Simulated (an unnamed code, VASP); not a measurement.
# CP: results and run times by method

The system is a crystal of composition CP. A run at the HSE06 level (4 atoms, 6×6×2 k mesh) took 11 min in VASP, with 1 MPI rank on an Intel Xeon.

Cell: 4 atoms, space group P-3m1, edges of 2.904, 2.904 and 8.193 Å, angles of 90°, 90° and 120°, 14.96 Å³ per atom. Single points with forces and stress, computed with VASP 6.6.1. Settings: no spin polarisation.

| Method | Basis | k mesh | Gap (eV) | Pressure (GPa) | Largest force (eV/Å) | Wall time | Hardware | Notes |
| --- | --- | --- | --- | --- | --- | --- | --- | --- |
| PBE | PAW (C, P), 600 eV | 12×12×4 | 1.82 | −0.4 | 0.082 | 39 s | 1 MPI rank, Intel Xeon | also fields on a grid |
| r²SCAN | PAW (C, P), 660 eV | 12×12×4 | 2.06 | −2.3 | 0.429 | 4.1 min | 1 MPI rank, Intel Xeon Platinum 8481C (Sapphire Rapids) | also fields on a grid |
| HSE06 | PAW (C, P), 520 eV | 6×6×2 | 2.66 | −4.0 | 0.652 | 11 min | 1 MPI rank, Intel Xeon |  |

No ratio to PBE is drawn for r²SCAN or HSE06, since the runs differ in hardware or settings. The times of r²SCAN and HSE06 include a first step with PBE, which took 46 s and 8.7 s.

The cell is the same as above. Single points, run with the unnamed code. Settings: no spin polarisation. Each run used 1 thread of an Intel Xeon 6975P-C (Granite Rapids).

| Method | Basis | k mesh | Gap (eV) | Pressure (GPa) | Largest force (eV/Å) | Notes |
| --- | --- | --- | --- | --- | --- | --- |
| PBE | PAW, 420 eV | 12×12×4 | 1.84 | – | – | started from an earlier run; also bands on a path |
| r²SCAN | PAW, 500 eV | 12×12×4 | 2.03 | −1.6 | 0.310 | also forces and stress |
| HSE06 | PAW, 420 eV | 6×6×2 | 2.68 | −3.5 | 0.559 | also forces, stress, bands on a path, DOS, populations and fields on a grid |

No ratio to PBE is drawn for r²SCAN or HSE06, since the runs differ in settings.

Each step of the HSE06 (VASP) run was launched with `mpirun -np 1 vasp_std > vasp.out`.

Times are wall-clock times, each measured once on a shared host, where other jobs can slow it. The unnamed code was a development build of December 2026. Gaps are read on the k mesh, which can miss the band edges. The results hold for the settings shown, and need not be converged.
